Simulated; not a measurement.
The cost of calculations on B7H6

B7H6 has 13 atoms, and is taken here as neutral and with spin multiplicity 2. A run at the CCSD(T)/def2-SVP level (128 basis functions) finished in 41 s, on 4 threads of an Arm Neoverse V2, building on an earlier run. Every run below took under a minute.

Neighbour distances: B–B 1.61 to 1.67 Å, B–H 1.20 to 1.22 Å. Single points, computed with an electronic-structure code. Settings: unrestricted; no search from other starts; started from an earlier run. Hardware for each run: 4 threads of an Arm Neoverse V2.

Method     Basis                      Energy (hartree)  Correlation energy (hartree)  Dipole (D)  Wall time  Notes
PBE-D4     def2-TZVP (253 functions)  −177.12880        –                             0.09        5.5 s      also forces
revPBE-D4  def2-TZVP (253 functions)  −177.41169        –                             –           4.6 s
r²SCAN-D4  def2-TZVP (253 functions)  −177.30303        –                             –           9.5 s
HF         def2-TZVP (253 functions)  −176.14867        –                             –           4.9 s
PBE0-D4    def2-TZVP (253 functions)  −177.16966        –                             –           7.5 s
ωB97M-V    def2-TZVP (253 functions)  −177.30958        –                             –           19 s
MP2        def2-TZVP (253 functions)  −176.77362        −0.62495                      –           5.5 s      7 frozen orbitals
CCSD(T)    def2-SVP (128 functions)   −176.60606        −0.64522                      –           41 s       7 frozen orbitals

No ratio to PBE-D4/def2-TZVP is drawn for the higher levels, since the runs differ in settings.

The CCSD(T)/def2-SVP run was launched with:
    dft run in.yaml --threads 4 --pin off --events-out ev --progress --plain --max-ram 4787MiB

Each time is the wall time of a single run on a shared host, where other jobs can slow it. The program was a development build of December 2026, and later builds may differ in speed. The results hold for the settings shown, and need not be converged.
